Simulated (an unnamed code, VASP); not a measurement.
# The cost of calculations on Mg3Hf

The system is a crystal of composition Mg3Hf. A run at the HSE06 level (4 atoms, 6×6×6 k mesh) finished in 65 min in VASP, with 1 MPI rank on an AMD EPYC (Zen 5).

Cell: 4 atoms, space group Pm-3m, edges of 4.435 Å, angles of 90°, 21.81 Å³ per atom. Single points, computed with VASP 6.6.1. Settings: plane waves to 520 eV with PAW (Hf_pv, Mg); no spin polarisation.
- PBE (8×8×8 mesh; also fields on a grid): 76 s with 1 MPI rank on an Intel Xeon Platinum 8259CL (Cascade Lake); no gap, pressure −0.1 GPa
- r²SCAN (8×8×8 mesh; also fields on a grid): 2.1 min with 1 MPI rank on an Intel Xeon Platinum 8124M (Skylake/Cascade Lake); no gap, pressure −1.0 GPa
- HSE06 (6×6×6 mesh): 65 min with 1 MPI rank on an AMD EPYC (Zen 5); no gap, pressure −0.8 GPa

No ratio to PBE is drawn for r²SCAN or HSE06, since the runs differ in hardware or settings. The times of r²SCAN and HSE06 include a first step with PBE, which took 25 s and 17 s.

The cell is the same as above. Single points with forces and stress, run with the unnamed code. Settings: no spin polarisation. Hardware for each run: 2 threads of an Arm Neoverse V2.
- PBE (plane waves to 420 eV with PAW; 8×8×8 mesh): no gap, pressure 0.0 GPa
- r²SCAN (plane waves to 500 eV with PAW; 8×8×8 mesh; also populations and fields on a grid): no gap, pressure −0.7 GPa
- HSE06 (plane waves to 420 eV with PAW; 6×6×6 mesh; also populations and fields on a grid): no gap, pressure −0.3 GPa

No ratio to PBE is drawn for r²SCAN or HSE06, since the runs differ in settings.

Each step of the HSE06 (VASP) run was launched with `mpirun -np 1 vasp_std > vasp.out`.

Times are wall-clock times, each measured once on a shared host, where other jobs can slow it. Results belong to these settings; their convergence is not shown here.
